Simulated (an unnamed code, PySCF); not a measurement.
# The cost of calculations on SiF

SiF has 2 atoms, and is taken here as neutral and with spin multiplicity 2. A run at the CCSDT(Q)/aug-cc-pVDZ level (50 basis functions) finished in 52 s in the unnamed code, on 1 thread of an Arm Neoverse V1.

Neighbour distances: Si–F 1.69 Å. Single points, run with the unnamed code. Settings: unrestricted. Each run used 1 thread of an Arm Neoverse V1.

| Method | Basis | Energy (hartree) | Correlation energy (hartree) | Wall time | Notes |
| --- | --- | --- | --- | --- | --- |
| PBE | aug-cc-pVDZ (50 functions) | −389.08123 | – | 1.3 s |  |
| B97M-V | aug-cc-pVDZ (50 functions) | −389.20677 | – | 6.5 s |  |
| r²SCAN | aug-cc-pVDZ (50 functions) | −389.24886 | – | 3.4 s |  |
| HF | aug-cc-pVDZ (50 functions) | −388.37578 | – | 0.57 s |  |
| B3LYP | aug-cc-pVDZ (50 functions) | −389.34232 | – | 1.7 s |  |
| HSE06 | aug-cc-pVDZ (50 functions) | −389.09326 | – | 2.1 s |  |
| PBE0 | aug-cc-pVDZ (50 functions) | −389.10347 | – | 1.3 s |  |
| B2PLYP | aug-cc-pVDZ (50 functions) | −389.13720 | – | 1.5 s | 6 frozen orbitals |
| RPA@PBE | aug-cc-pVDZ (50 functions) | −388.78896 | −0.43616 | 2.1 s | 6 frozen orbitals |
| CCSD(T) | aug-cc-pVDZ (50 functions) | −388.67037 | −0.29459 | 2.6 s | 6 frozen orbitals |
| CCSDT | 6-31G* (34 functions) | −388.58973 | −0.25146 | 3.7 s | 6 frozen orbitals |
| CCSDT(Q) | aug-cc-pVDZ (50 functions) | −388.67161 | −0.29583 | 52 s | 6 frozen orbitals |

No ratio to PBE/aug-cc-pVDZ is drawn for the higher levels, because of different settings or searches for a lower state. CCSDT(Q)/aug-cc-pVDZ lies 1.24 millihartree below CCSD(T)/aug-cc-pVDZ.

Another geometry was used too. Neighbour distances: Si–F 1.61 Å. Single points, computed with PySCF 2.14.0. Settings: def2-TZVPPD (88 functions); unrestricted; density fitting. Hardware for each run: 8 threads of an Intel Xeon Platinum 8259CL (Cascade Lake).

| Method | Energy (hartree) | Correlation energy (hartree) | Dipole (D) | Notes |
| --- | --- | --- | --- | --- |
| PBE-D4 | −389.12547 | – | 0.73 |  |
| r²SCAN-D4 | −389.29376 | – | 0.72 |  |
| ωB97M-V | −389.32667 | – | 0.91 |  |
| B2PLYP | −389.19792 | – | – | 6 frozen orbitals |
| MP2 | −388.74729 | −0.32728 | – | 6 frozen orbitals |
| CCSD(T) | −388.77292 | −0.35291 | – | 6 frozen orbitals |

MP2 gives 93 % of the correlation energy of CCSD(T).

The CCSDT(Q)/aug-cc-pVDZ run was launched with `dft run in.yaml --threads 1 --pin off --events-out ev --progress --plain --max-ram 2393MiB`.

Times are wall-clock times, each measured once on a shared host, where other jobs can slow it. The unnamed code was a development build of December 2026, and later builds may differ in speed. Unless noted, its times include a search for a lower state from other starts. The results hold for the settings shown, and need not be converged.
